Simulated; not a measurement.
# How long does CCSD(T) take for Mg3O2?

Mg3O2 has 5 atoms, and is taken here with a charge of +1 and with spin multiplicity 2. A run at the CCSD(T)/def2-SVP level (82 basis functions) finished in 19 s, on 4 threads of an Arm Neoverse V2, building on an earlier run. Every run below took under a minute.

Neighbour distances: Mg–O 1.80 to 1.83 Å. Single points, computed with an electronic-structure code. Settings: unrestricted; no search from other starts; started from an earlier run. Hardware for each run: 4 threads of an Arm Neoverse V2.

| Method | Basis | Energy (hartree) | Correlation energy (hartree) | Wall time | Notes |
| --- | --- | --- | --- | --- | --- |
| PBE-D4 | def2-TZVP (158 functions) | −750.11697 | – | 2.2 s | also forces |
| r²SCAN-D4 | def2-TZVP (158 functions) | −750.49002 | – | 5.5 s |  |
| B3LYP-D4 | def2-TZVP (158 functions) | −750.69954 | – | 3.2 s |  |
| PBE0-D4 | def2-TZVP (158 functions) | −750.14936 | – | 3.5 s |  |
| PBE-QIDH | def2-TZVP (158 functions) | −750.01260 | – | 4.0 s | 5 frozen orbitals |
| CCSD(T) | def2-SVP (82 functions) | −748.58081 | −0.47282 | 19 s | 5 frozen orbitals |

No ratio to PBE-D4/def2-TZVP is drawn for the higher levels, since the runs differ in settings.

The CCSD(T)/def2-SVP run was launched with `dft run in.yaml --threads 4 --pin off --events-out ev --progress --plain --max-ram 3916MiB`.

Times are wall-clock times, each measured once on a host shared with other jobs, which makes it rough. The program was a development build of December 2026, and later builds may differ in speed. Results belong to these settings; their convergence is not shown here.
